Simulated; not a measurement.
# ZrGa2Cl8 at 2 levels of theory: results, times and hardware

The system is a crystal of composition ZrGa2Cl8. A run at the r²SCAN level (11 atoms, 6×6×6 k mesh) finished in 9.7 min, on 1 thread of an Arm Neoverse N1.

Cell: 11 atoms, space group P4/mmm, edges of 6.439, 6.439 and 6.314 Å, angles of 90°, 23.80 Å³ per atom. Single points with forces, stress, bands on a path, DOS and populations, run with an electronic-structure code. Settings: a 6×6×6 k mesh; no spin polarisation. Each run used 1 thread of an Arm Neoverse N1.
- PBE (plane waves to 420 eV with PAW; also fields on a grid): 6.0 min; no gap, pressure 0.0 GPa, largest force 0.004 eV/Å
- r²SCAN (plane waves to 500 eV with PAW): 9.7 min; no gap, pressure −1.3 GPa, largest force 0.072 eV/Å

No ratio is drawn from the two times, since the runs differ in settings.

The r²SCAN run was launched with `dft run input.yaml --threads 1 --pin off --max-ram 2560MiB --backend cpu --events-out ev --progress --plain --runs-dir out`.

Times are wall-clock times, each measured once on a shared host, where other jobs can slow it. The program was a development build of December 2026, and later builds may differ in speed. The results hold for the settings shown, and need not be converged.
